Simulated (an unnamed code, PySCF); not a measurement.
# C4H7BF2: results and run times by method

C4H7BF2 (SMILES CC=C(C)B(F)F) has 14 atoms, and is taken here as neutral and with spin multiplicity 1. A run at the CCSD(T)/def2-SVP level (133 basis functions) took 25 s in the unnamed code, on 4 threads of an Arm Neoverse V1.

Neighbour distances: B–F 1.33 Å, C–C 1.35 to 1.51 Å, B–C 1.55 Å, C–H 1.10 Å. Single points, run with the unnamed code. Each run used 4 threads of an Arm Neoverse V1.
- MP2 (def2-TZVPP, 315 functions; 7 frozen orbitals): 10 s; energy −380.65030 hartree, correlation energy −1.25793 hartree
- CCSD(T) (def2-SVP, 133 functions; 7 frozen orbitals): 25 s; energy −380.02585 hartree, correlation energy −1.08026 hartree

No cost ratio is given, since the runs differ in settings.

Another geometry was used too. Neighbour distances: B–F 1.32 Å, C–C 1.34 to 1.51 Å, B–C 1.55 Å, C–H 1.08 to 1.09 Å. NMR calculation with field gradients, run with PySCF 2.14.0 (with in-house routines). Settings: pcSseg-1 (154 functions); density fitting; PBE0. Result: mean C shielding 103.8 ppm, mean H shielding 29.06 ppm, HOMO–LUMO gap 6.49 eV.

Neighbour distances: B–F 1.32 Å, C–C 1.34 to 1.51 Å, B–C 1.55 Å, C–H 1.08 to 1.09 Å. Single point, computed with the unnamed code. Settings: def2-SVP (133 functions); no search from other starts. r²SCAN-D4 took 1.6 s on 4 threads of an Arm Neoverse V1. Result: energy −380.80811 hartree.

The CCSD(T)/def2-SVP run was launched with `dft run input.yaml --threads 4 --pin off --max-ram 7830MiB --events-out events.jsonl --progress --plain --runs-dir runs`.

Times are wall-clock times, each measured once on a host shared with other jobs, which makes it rough. The times of the unnamed code are those of a development build of December 2026. Unless noted, its times include a search for a lower state from other starts. The results hold for the settings shown, and need not be converged.
